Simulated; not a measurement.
B6P6H22: results and run times by method

B6P6H22 has 34 atoms, and is taken here as neutral and with spin multiplicity 1. A run at the MP2/def2-SVP level (302 basis functions) took 19 s, on 4 threads of an Arm Neoverse V1, building on an earlier run. Every run below took under a minute.

Neighbour distances: B–P 1.95 to 1.96 Å, P–H 1.41 to 1.42 Å, B–H 1.21 to 1.22 Å. Single points, computed with an electronic-structure code. Settings: def2-SVP (302 functions); no search from other starts; started from an earlier run. Each run used 4 threads of an Arm Neoverse V1.

Method     Energy (hartree)  Correlation energy (hartree)  HOMO–LUMO gap (eV)  Dipole (D)  Wall time  Notes
PBE-D4     −2208.62311       –                             4.93                5.79        13 s       also forces
r²SCAN-D4  −2209.58377       –                             5.42                –           21 s
PBE0-D4    −2208.88433       –                             6.90                –           24 s
MP2        −2206.04465       −1.38616                      –                   –           19 s       36 frozen orbitals

No ratio to PBE-D4 is drawn for r²SCAN-D4, PBE0-D4 or MP2, since the runs differ in settings.

The MP2 run was launched with:
    dft run in.yaml --threads 4 --pin off --events-out ev --progress --plain --max-ram 6963MiB

Times are wall-clock times, each measured once on a host shared with other jobs, which makes it rough. The times of the program are those of a development build of December 2026. Results belong to these settings; their convergence is not shown here.
